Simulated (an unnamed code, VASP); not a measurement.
# What PBE and HSE06 cost for Si32C32H

The system is a supercell of composition Si32C32H with a charge of +1 per cell. A run at the HSE06 level (65 atoms, 1×1×1 shifted k mesh) took 19 min in VASP, with 1 MPI rank on an AMD EPYC (Zen 5).

Cell: 65 atoms, edges of 8.714 Å, angles of 90°, 10.18 Å³ per atom. Single points with forces and stress, run with VASP 6.6.1. Settings: no spin polarisation.

| Method | Basis | k mesh | Largest force (eV/Å) | Wall time | Hardware | Notes |
| --- | --- | --- | --- | --- | --- | --- |
| LDA | PAW (C, H, Si), 520 eV | 1×1×1 shifted | 0.030 | 3.4 min | 1 MPI rank, AMD EPYC (Zen 5) | symmetry off |
| PBE | PAW (C, H, Si), 520 eV | 1×1×1 shifted | 0.201 | 3.9 min | 1 MPI rank, AMD EPYC (Zen 5) | symmetry off |
| r²SCAN | PAW (C, H, Si), 580 eV | 1×1×1 shifted | 0.556 | 15 min | 1 MPI rank, AMD EPYC (Zen 5) | symmetry off |
| HSE06 | PAW (C, H, Si), 520 eV | 1×1×1 shifted | 0.467 | 19 min | 1 MPI rank, AMD EPYC (Zen 5) | PRECFOCK = Fast; symmetry off |
| HSE06 | PAW (C, H, Si), 520 eV | 1×1×1 | 0.894 | 4.8 min | 1 × NVIDIA H100 + 1 MPI rank, AMD EPYC 7R13 (Zen 3) | PRECFOCK = Fast |

With matching settings and hardware, HSE06 (CPU) took about 4.9 times as long as PBE. No ratio to PBE is drawn for r²SCAN or HSE06 (GPU), since the runs differ in hardware or settings. The times of r²SCAN, HSE06 (CPU) and HSE06 (GPU) include a first step with PBE, which took 3.8 min, 3.8 min and 65 s.

The cell is the same as above. Single points with forces and populations, computed with the unnamed code. Settings: no spin polarisation. Each run used one NVIDIA H100 GPU and 2 threads of an AMD EPYC 7R13 (Zen 3).

| Method | Basis | k mesh | Gap (eV) | Largest force (eV/Å) | Notes |
| --- | --- | --- | --- | --- | --- |
| PBEsol | PAW, 420 eV | 3×3×3 | 1.19 | 0.170 |  |
| r²SCAN | PAW, 500 eV | 1×1×1 shifted | 2.74 | 0.605 | symmetry off; also analysis of states |

Each step of the HSE06 (CPU) run was launched with `mpirun -np 1 vasp_std > vasp.out`.

Each time is the wall time of a single run on a shared host, where other jobs can slow it. Other jobs may have used the GPU too. Gaps lie between the cell's highest filled and lowest empty level on the k mesh. The 1×1×1 mesh is coarse, and a denser one would cost more. The results hold for the settings shown, and need not be converged.
